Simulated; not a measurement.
The cost of calculations on Sn2GeO3

The system is a crystal of composition Sn2GeO3. A run at the r²SCAN level (12 atoms, 10×4×8 k mesh) took 3.1 min, on 1 thread of an Intel Xeon at 2.7 GHz.

Starting cell: 12 atoms, space group Pmmn, edges of 3.828, 11.227 and 4.765 Å, angles of 90°, 17.06 Å³ per atom. Relaxation of cell and atoms, run with an electronic-structure code. Settings: plane waves to 420 eV with PAW; a 10×4×8 k mesh; no spin polarisation. PBE took 35 min on 1 thread of an Intel Xeon at 2.7 GHz. Result: relaxed volume 17.78 Å³/atom, gap 0.74 eV.

Another cell: 12 atoms, space group Pmmn, edges of 4.012, 10.676 and 4.981 Å, angles of 90°, 17.78 Å³ per atom. Single point with forces and stress, run with an electronic-structure code. Settings: plane waves to 500 eV with PAW; a 10×4×8 k mesh; no spin polarisation. r²SCAN took 3.1 min on 1 thread of an Intel Xeon at 2.7 GHz. Result: gap 0.97 eV, pressure −4.0 GPa, largest force 0.512 eV/Å.

The forces show that the atoms are well away from equilibrium.

The r²SCAN run was launched with:
    dft run input.yaml --threads 1 --pin off --max-ram 2560MiB --backend cpu --events-out ev --progress --plain --runs-dir out

Times are wall-clock times, each measured once on a shared host, where other jobs can slow it. The times of the program are those of a development build of December 2026. Gaps are read on the k mesh, which can miss the band edges. Results belong to these settings; their convergence is not shown here.
